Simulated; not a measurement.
How long does r²SCAN take for C3H5ClN2Si?

C3H5ClN2Si (SMILES [SiH3]c1ncc(Cl)[nH]1) has 12 atoms, and is taken here as neutral and with spin multiplicity 1. A run at the r²SCAN-D4/def2-SVP level (131 basis functions) needed 8.1 s, on 2 threads of an AMD EPYC (Zen 3). Every run below took under ten seconds.

Neighbour distances include: C–Cl 1.71 Å, Si–C 1.87 Å, C–N 1.31 to 1.36 Å, C–C 1.37 Å. Single points, computed with an electronic-structure code. Hardware for each run: 2 threads of an AMD EPYC (Zen 3).

Method     Basis                     Energy (hartree)  HOMO–LUMO gap (eV)  Wall time  Notes
r²SCAN-D4  def2-SVP (131 functions)  −975.92805        5.00                8.1 s      no search from other starts
HF         STO-3G (48 functions)     −962.77128        –                   1.5 s

No cost ratio is given, since the runs differ in settings.

The r²SCAN-D4/def2-SVP run was launched with:
    dft run input.yaml --threads 2 --pin off --max-ram 5220MiB --events-out events.jsonl --progress --plain --runs-dir runs

Each time is the wall time of a single run on a host shared with other jobs, which makes it rough. The times of the program are those of a development build of December 2026. Unless noted, its times include a search for a lower state from other starts. Results belong to these settings; their convergence is not shown here.
